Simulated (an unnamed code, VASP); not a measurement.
# What r²SCAN cost for LiHfH5

The system is a crystal of composition LiHfH5. A relaxation of cell and atoms at the r²SCAN+rVV10 level (7 atoms, 8×8×4 k mesh) took 14 min in VASP, with 1 MPI rank on an Intel Xeon.

Starting cell: 7 atoms, space group P4/mmm, edges of 3.108, 3.108 and 5.104 Å, angles of 90°, 7.05 Å³ per atom. Relaxation of cell and atoms, run with VASP 6.6.1. Settings: plane waves to 830 eV with PAW (H, Hf_pv, Li_sv); an 8×8×4 k mesh; no spin polarisation. r²SCAN+rVV10 took 14 min with 1 MPI rank on an Intel Xeon. Result: relaxed volume 7.08 Å³/atom, no gap.

The time of r²SCAN+rVV10 includes a first relaxation with PBE, which took 2.2 min.

Starting cell: 7 atoms, edges of 3.041, 3.076 and 5.158 Å, angles of 90.7°, 89.9° and 91.7°, 6.89 Å³ per atom. Relaxation of cell and atoms, run with the unnamed code. Settings: plane waves to 420 eV with PAW; a 6×6×4 k mesh; no spin polarisation; PBEsol. Result: relaxed volume 7.05 Å³/atom, no gap.

Each step of the r²SCAN+rVV10 run was launched with `mpirun -np 1 vasp_std > vasp.out`.

Each time is the wall time of a single run on a host shared with other jobs, which makes it rough. The results hold for the settings shown, and need not be converged.
